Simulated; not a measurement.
# Timings for C2H2GeSi: r²SCAN and PBE0

C2H2GeSi (SMILES [CH2]1[C]2=[Si]=[Ge]12) has 6 atoms, and is taken here as neutral and with spin multiplicity 3, which need not be its ground state. A run at the PBE0/def2-TZVPD level (189 basis functions) needed 38 s, on 2 threads of an Intel Xeon at 2.5 GHz (Skylake/Cascade Lake). Every run below took under a minute.

Neighbour distances include: Ge–Si 2.51 Å, Ge–C 2.03 to 2.22 Å, Si–C 1.73 Å, C–C 1.40 Å. Single point, run with an electronic-structure code. Settings: def2-TZVPD (189 functions); unrestricted. PBE0 took 38 s on 2 threads of an Intel Xeon at 2.5 GHz (Skylake/Cascade Lake). Result: energy −2443.30899 hartree.

Another geometry was used too. Neighbour distances include: Ge–Si 2.58 Å, Ge–C 2.03 to 2.07 Å, Si–C 1.76 Å, C–C 1.42 Å. Single point, run with an electronic-structure code. Settings: def2-SVP (88 functions); unrestricted; no search from other starts. r²SCAN-D4 took 17 s on 2 threads of an Intel Xeon at 2.5 GHz (Skylake/Cascade Lake). Result: energy −2443.25191 hartree.

The PBE0/def2-TZVPD run was launched with `dft run input.yaml --threads 2 --pin off --max-ram 4350MiB --events-out events.jsonl --progress --plain --runs-dir runs`.

Each time is the wall time of a single run on a shared host, where other jobs can slow it. The times of the program are those of a development build of December 2026. Unless noted, its times include a search for a lower state from other starts. The results hold for the settings shown, and need not be converged.
